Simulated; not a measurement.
# The cost of calculations on Ta2P

The system is a crystal of composition Ta2P. A relaxation of cell and atoms at the r²SCAN level (3 atoms, 6×6×6 k mesh) needed 17 s, on 1 thread of an Arm Neoverse V1.

Starting cell: 3 atoms, space group Fm-3m, edges of 4.122 Å, angles of 60°, 16.51 Å³ per atom. Relaxations of cell and atoms, computed with an electronic-structure code. Settings: a 6×6×6 k mesh; no spin polarisation. Each run used 1 thread of an Arm Neoverse V1.
- PBE (plane waves to 420 eV with PAW): 5.9 s; relaxed volume 17.47 Å³/atom, no gap
- r²SCAN (plane waves to 500 eV with PAW): 17 s; relaxed volume 17.24 Å³/atom, no gap

No ratio is drawn from the two times, since the runs differ in settings.

The r²SCAN run was launched with `dft run input.yaml --threads 1 --pin off --max-ram 3072MiB --backend cpu --events-out ev --progress --plain --runs-dir out`.

Each time is the wall time of a single run on a host shared with other jobs, which makes it rough. The times of the program are those of a development build of December 2026. The results hold for the settings shown, and need not be converged.
